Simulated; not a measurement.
# What PBE and MP2 cost for WB12

WB12 has 13 atoms, and is taken here as neutral and with spin multiplicity 1. A run at the MP2/def2-SVP level (200 basis functions) finished in 6.0 s, on 4 threads of an Arm Neoverse V2, building on an earlier run.

Neighbour distances: W–B 1.99 to 2.26 Å, B–B 1.62 to 1.87 Å. Single points, computed with an electronic-structure code. Settings: no search from other starts; core potential; started from an earlier run. Each one ran with 4 threads of an Arm Neoverse V2.
- PBE-D4 (def2-TZVP, 412 functions; also forces): 15 s; energy −364.74350 hartree, HOMO–LUMO gap 0.60 eV, dipole 3.39 D
- r²SCAN-D4 (def2-TZVP, 412 functions): 25 s; energy −364.97447 hartree, HOMO–LUMO gap 0.76 eV
- PBE0-D4 (def2-TZVP, 412 functions): 34 s; energy −364.70560 hartree, HOMO–LUMO gap 1.99 eV
- r²SCAN0-D4 (def2-TZVP, 412 functions): 34 s; energy −364.86934 hartree, HOMO–LUMO gap 2.10 eV
- B2PLYP (def2-TZVP, 412 functions; 12 frozen orbitals): 38 s; energy −364.65888 hartree
- MP2 (def2-SVP, 200 functions; 12 frozen orbitals): 6.0 s; energy −363.36322 hartree, correlation energy −1.52281 hartree

No ratio to PBE-D4/def2-TZVP is drawn for the higher levels, since the runs differ in settings.

The MP2/def2-SVP run was launched with `dft run in.yaml --threads 4 --pin off --events-out ev --progress --plain --max-ram 6963MiB`.

Each time is the wall time of a single run on a host shared with other jobs, which makes it rough. The program was a development build of December 2026, and later builds may differ in speed. The results hold for the settings shown, and need not be converged.
